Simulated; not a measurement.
# How long does r²SCAN take for Mn7Cu9As8?

The system is a periodic cell of composition Mn7Cu9As8. A relaxation of the atoms and part of the cell at the r²SCAN level (24 atoms, 4×4×4 k mesh) took 40 min, on 16 threads of an Arm Neoverse N1.

Starting cell: 24 atoms, space group Pm, edges of 6.554, 7.691 and 7.220 Å, angles of 90°, 15.16 Å³ per atom. Relaxation of the atoms and part of the cell, computed with an electronic-structure code. Further output: populations. Settings: plane waves to 500 eV with PAW; a 4×4×4 k mesh; spin-polarised. r²SCAN took 40 min on 16 threads of an Arm Neoverse N1. Result: relaxed volume 15.23 Å³/atom, no gap, net moment 4.67 μB.

Starting cell: 24 atoms, space group Pm, edges of 6.640, 7.830 and 7.302 Å, angles of 90°, 15.82 Å³ per atom. Relaxation of the atoms and part of the cell, run with an electronic-structure code. Further output: populations. Settings: plane waves to 420 eV with PAW; a 4×4×4 k mesh; spin-polarised. PBE+U (U = 2 eV on Mn) took 11 min on 16 threads of an Intel Xeon Platinum 8488C (Sapphire Rapids). Result: relaxed volume 15.87 Å³/atom, no gap, net moment 4.70 μB.

The r²SCAN run was launched with `dft run input.yaml --threads 16 --pin off --max-ram 32768MiB --backend cpu --events-out ev --progress --plain --runs-dir out`.

Each time is the wall time of a single run on a host shared with other jobs, which makes it rough. The times of the program are those of a development build of December 2026. With spin, its times can include a search for a lower state. Some runs may not have reached the lowest state. Results belong to these settings; their convergence is not shown here.
